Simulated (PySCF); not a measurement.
# The cost of calculations on Fr2H2O2

Fr2H2O2 has 6 atoms, and is taken here as neutral and with spin multiplicity 1. A run at the B3LYP level (118 basis functions) finished in 8.6 s in PySCF, on 2 threads of an Intel Xeon Platinum 8488C (Sapphire Rapids), building on an earlier run. Every run below took under a minute.

Neighbour distances: Fr–Fr 4.27 Å, Fr–O 2.73 Å, Fr–H 3.43 Å, O–H 0.98 Å. Single points with forces, run with PySCF 2.14.0. Settings: Fr CRENBL with ECP78, O def2-SVP, H def2-SVP (118 functions); density fitting; started from an earlier run. Each run used 2 threads of an Intel Xeon Platinum 8488C (Sapphire Rapids).

| Method | Energy (hartree) | HOMO–LUMO gap (eV) | Wall time |
| --- | --- | --- | --- |
| TPSS | −190.08694 | 2.84 | 12 s |
| HF | −188.70637 | 9.63 | 4.7 s |
| B3LYP | −190.07790 | 4.14 | 8.6 s |
| PBE0 | −189.91096 | 4.60 | 9.3 s |

No ratio to TPSS is drawn for B3LYP or PBE0, because of a start from an earlier run.

The B3LYP run was launched with `OMP_NUM_THREADS=2 python run.py`.

Each time is the wall time of a single run on a shared host, where other jobs can slow it. Results belong to these settings; their convergence is not shown here.
